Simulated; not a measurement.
# What LDA and CCSD(T) cost for C2H3AlO2

C2H3AlO2 has 8 atoms, and is taken here as neutral and with spin multiplicity 1. A run at the CCSD(T)/def2-TZVPP level (208 basis functions) finished in 92 s, on 2 threads of an Arm Neoverse V2. Every run below took under five minutes.

Neighbour distances include: Al–O 1.93 Å, Al–C 2.25 Å, C–O 1.27 Å, C–C 1.42 Å. Single points, computed with an electronic-structure code. Each one ran with 2 threads of an Arm Neoverse V2.

| Method | Basis | Energy (hartree) | Correlation energy (hartree) | HOMO–LUMO gap (eV) | Dipole (D) | Wall time | Notes |
| --- | --- | --- | --- | --- | --- | --- | --- |
| LDA | def2-TZVPP (208 functions) | −468.07551 | – | 0.79 | – | 1.9 s |  |
| revPBE-D4 | def2-TZVPP (208 functions) | −470.81514 | – | 1.15 | – | 2.9 s |  |
| B97M-V | def2-TZVPP (208 functions) | −470.83049 | – | 1.96 | – | 12 s |  |
| r²SCAN-D4 | def2-TZVPP (208 functions) | −470.77626 | – | 1.69 | 2.07 | 6.5 s | also forces |
| HSE06-D4 | def2-TZVPP (208 functions) | −470.53399 | – | 2.80 | – | 3.4 s |  |
| PBE0-D4 | def2-TZVPP (208 functions) | −470.55119 | – | 3.60 | – | 3.4 s |  |
| ωB97X-V | def2-TZVPP (208 functions) | −470.80701 | – | 8.53 | – | 9.0 s |  |
| B2PLYP | def2-TZVPP (208 functions) | −470.64178 | – | – | – | 5.5 s | 9 frozen orbitals |
| MP2 | def2-QZVPP (388 functions) | −470.07287 | −0.87646 | – | – | 21 s | 9 frozen orbitals |
| RPA@PBE | def2-TZVPP (208 functions) | −470.43564 | −1.33768 | – | – | 12 s | 9 frozen orbitals |
| CCSD(T) | def2-TZVPP (208 functions) | −470.05848 | −0.87983 | – | – | 92 s | 9 frozen orbitals |

On like hardware and at like settings, B2PLYP/def2-TZVPP took about 2.8 times as long as LDA/def2-TZVPP, RPA@PBE/def2-TZVPP about 5.9 times and CCSD(T)/def2-TZVPP about 47 times. No ratio to LDA/def2-TZVPP is drawn for r²SCAN-D4/def2-TZVPP or MP2/def2-QZVPP, since the runs differ in settings.

The CCSD(T)/def2-TZVPP run was launched with `dft run in.yaml --threads 2 --pin off --events-out ev --progress --plain --max-ram 4352MiB`.

Each time is the wall time of a single run on a host shared with other jobs, which makes it rough. The program was a development build of December 2026, and later builds may differ in speed. Unless noted, its times include a search for a lower state from other starts. The results hold for the settings shown, and need not be converged.
